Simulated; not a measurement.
# Ge6Cl6 at 3 levels of theory: results, times and hardware

Ge6Cl6 has 12 atoms, and is taken here as neutral and with spin multiplicity 3, which need not be its ground state. A run at the PBE0-D4/def2-SVP level (300 basis functions) needed 75 s, on 6 threads of an Intel Xeon Platinum 8488C (Sapphire Rapids). Every run below took under five minutes.

Neighbour distances: Ge–Ge 2.52 to 2.65 Å, Ge–Cl 2.20 Å. Single points, computed with an electronic-structure code. Settings: def2-SVP (300 functions); unrestricted; no search from other starts. Each one ran with 6 threads of an Intel Xeon Platinum 8488C (Sapphire Rapids).
- PBE-D4 (started from an earlier run): 40 s; energy −15218.12591 hartree
- r²SCAN-D4 (started from an earlier run): 84 s; energy −15220.89132 hartree
- PBE0-D4: 75 s; energy −15218.62494 hartree

No ratio to PBE-D4 is drawn for r²SCAN-D4 or PBE0-D4, because of different settings or a start from an earlier run.

The PBE0-D4 run was launched with `dft run in.yaml --threads 6 --pin off --events-out ev --progress --plain --max-ram 7833MiB`.

Each time is the wall time of a single run on a host shared with other jobs, which makes it rough. The times of the program are those of a development build of December 2026. The results hold for the settings shown, and need not be converged.
